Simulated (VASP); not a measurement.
# C64: results and run times by method

The system is a disordered cell of composition C64. A run at the HSE06 level (64 atoms, 1×1×1 k mesh) finished in 9.4 min in VASP, with 1 MPI rank on an AMD EPYC 7R13 (Zen 3). Every run below took under ten minutes.

Cell: 64 atoms, edges of 7.676 Å, angles of 90°, 7.07 Å³ per atom. Single points with forces and stress, run with VASP 6.6.1. Settings: plane waves to 520 eV with PAW (C); a 1×1×1 k mesh; no spin polarisation.

| Method | Pressure (GPa) | Largest force (eV/Å) | Wall time | Hardware | Notes |
| --- | --- | --- | --- | --- | --- |
| PBEsol | −0.4 | 0.074 | 1.7 min | 1 MPI rank, Intel Xeon (Emerald Rapids) | also fields on a grid |
| HSE06 | −4.0 | 0.642 | 9.4 min | 1 MPI rank, AMD EPYC 7R13 (Zen 3) | PRECFOCK = Fast |

No ratio is drawn from the two times, since the runs differ in hardware and settings. The time of HSE06 includes a first step with PBE, which took 2.1 min.

Each step of the HSE06 run was launched with `mpirun -np 1 vasp_gam > vasp.out`.

Times are wall-clock times, each measured once on a shared host, where other jobs can slow it. The 1×1×1 mesh is coarse, and a denser one would cost more. Results belong to these settings; their convergence is not shown here.
